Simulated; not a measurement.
# SnH2Cl2 at 2 levels of theory: results, times and hardware

SnH2Cl2 has 5 atoms, and is taken here as neutral and with spin multiplicity 1. A geometry optimisation at the PBE0/def2-SVP level (72 basis functions) finished in 94 s, on 1 thread of an Arm Neoverse V1. Every run below took under five minutes.

Neighbour distances at the start: Sn–Cl 2.39 Å, Sn–H 1.79 Å, Cl–H 1.33 Å. No bond of normal length joins SnHCl and HCl, which come within 2.94 Å. Geometry optimisation, run with an electronic-structure code. Settings: def2-SVP (72 functions); core potential. PBE0 took 94 s on 1 thread of an Arm Neoverse V1. Result: energy −1135.35259 hartree, dipole 2.05 D.

Neighbour distances at the start: Sn–Cl 2.41 Å, Sn–H 1.81 Å, Cl–H 1.34 Å. No bond of normal length joins SnHCl and HCl, which come within 2.94 Å. Geometry optimisation, computed with an electronic-structure code. Settings: def2-SVP (72 functions); core potential. PBE-D4 took 27 s on 2 threads of an Arm Neoverse V2. Result: energy −1135.27460 hartree, dipole 1.97 D.

The PBE0 run was launched with `dft run input.yaml --threads 1 --pin off --max-ram 2048MiB --backend cpu --events-out ev --progress --plain --runs-dir out`.

Times are wall-clock times, each measured once on a host shared with other jobs, which makes it rough. The program was a development build of December 2026, and later builds may differ in speed. Unless noted, its times include a search for a lower state from other starts. Results belong to these settings; their convergence is not shown here.
